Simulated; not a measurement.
# How long does CCSD(T) take for CH3OSi2?

CH3OSi2 (SMILES [OH+]=[Si]=C=[SiH2]) has 7 atoms, and is taken here with a charge of +1 and with spin multiplicity 1. A run at the CCSD(T)/def2-TZVPP level (188 basis functions) needed 44 s, on 2 threads of an Arm Neoverse V1. Every run below took under a minute.

Neighbour distances: Si–O 1.57 Å, Si–C 1.66 to 1.73 Å, Si–H 1.47 Å, O–H 0.97 Å. Single points, computed with an electronic-structure code. Settings: def2-TZVPP (188 functions). Each run used 2 threads of an Arm Neoverse V1.

| Method | Energy (hartree) | Correlation energy (hartree) | HOMO–LUMO gap (eV) | Wall time | Notes |
| --- | --- | --- | --- | --- | --- |
| PBE-D4 | −693.39622 | – | – | 2.1 s |  |
| r²SCAN-D4 | −693.70239 | – | – | 4.3 s |  |
| B3LYP-D4 | −693.86567 | – | – | 2.7 s |  |
| PBE0-D4 | −693.44183 | – | 4.38 | 2.8 s |  |
| ωB97M-V | −693.73708 | – | – | 10 s |  |
| CCSD(T) | −692.71059 | −0.65334 | – | 44 s | 12 frozen orbitals |

With matching settings and hardware, r²SCAN-D4 took about 2.0 times as long as PBE-D4, ωB97M-V about 4.7 times and CCSD(T) about 21 times.

The CCSD(T) run was launched with `dft run in.yaml --threads 2 --pin off --events-out ev --progress --plain --max-ram 4352MiB`.

Times are wall-clock times, each measured once on a shared host, where other jobs can slow it. The program was a development build of December 2026, and later builds may differ in speed. Unless noted, its times include a search for a lower state from other starts. The results hold for the settings shown, and need not be converged.
